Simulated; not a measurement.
# LiAl: results and run times by method

LiAl has 2 atoms, and is taken here with a charge of +1 and with spin multiplicity 2. A run at the full CI/aug-cc-pVTZ level (96 basis functions) needed 9.5 s, on 1 thread of an Intel Xeon at 2.8 GHz. Every run below took under a minute.

Neighbour distances: Li–Al 2.64 Å. Single points, run with an electronic-structure code. Each run used 1 thread of an Intel Xeon at 2.8 GHz.

| Method | Basis | Energy (hartree) | Correlation energy (hartree) | Wall time | Notes |
| --- | --- | --- | --- | --- | --- |
| PBE | aug-cc-pVTZ (96 functions) | −249.52886 | – | 3.8 s | unrestricted |
| r²SCAN | aug-cc-pVTZ (96 functions) | −249.65471 | – | 7.5 s | unrestricted; also forces |
| HF | aug-cc-pVTZ (96 functions) | −249.15513 | – | 1.5 s | unrestricted |
| B3LYP | aug-cc-pVTZ (96 functions) | −249.71848 | – | 2.2 s | unrestricted |
| HSE06 | aug-cc-pVTZ (96 functions) | −249.55062 | – | 2.5 s | unrestricted |
| ωB97X-V | aug-cc-pVTZ (96 functions) | −249.64076 | – | 9.5 s | unrestricted |
| B2PLYP | aug-cc-pVTZ (96 functions) | −249.56245 | – | 3.2 s | 6 frozen orbitals; unrestricted |
| MP2 | 6-31++G** (42 functions) | −249.16244 | −0.03445 | 0.45 s | 5 frozen orbitals; restricted open-shell; density fitting |
| RPA@PBE | aug-cc-pVTZ (96 functions) | −249.25080 | −0.10312 | 6.5 s | 6 frozen orbitals; unrestricted |
| CCSD(T) | aug-cc-pVTZ (96 functions) | −249.20575 | −0.05061 | 14 s | 6 frozen orbitals; unrestricted; also forces |
| CCSDT | aug-cc-pVTZ (96 functions) | −249.20617 | −0.05103 | 36 s | 6 frozen orbitals; unrestricted |
| CCSDTQ | 6-31G (22 functions) | −249.15803 | −0.03290 | 28 s | 6 frozen orbitals; restricted open-shell; also forces |
| full CI | aug-cc-pVTZ (96 functions) | −249.20614 | – | 9.5 s | 6 frozen orbitals; restricted open-shell |

No ratio to PBE/aug-cc-pVTZ is drawn for the higher levels, because of different settings or searches for a lower state. CCSDT/aug-cc-pVTZ lies 0.42 millihartree below CCSD(T)/aug-cc-pVTZ.

The full CI/aug-cc-pVTZ run was launched with `dft run in.yaml --threads 1 --pin off --events-out ev --progress --plain --max-ram 2393MiB`.

Times are wall-clock times, each measured once on a shared host, where other jobs can slow it. The times of the program are those of a development build of December 2026. Unless noted, its times include a search for a lower state from other starts. Results belong to these settings; their convergence is not shown here.
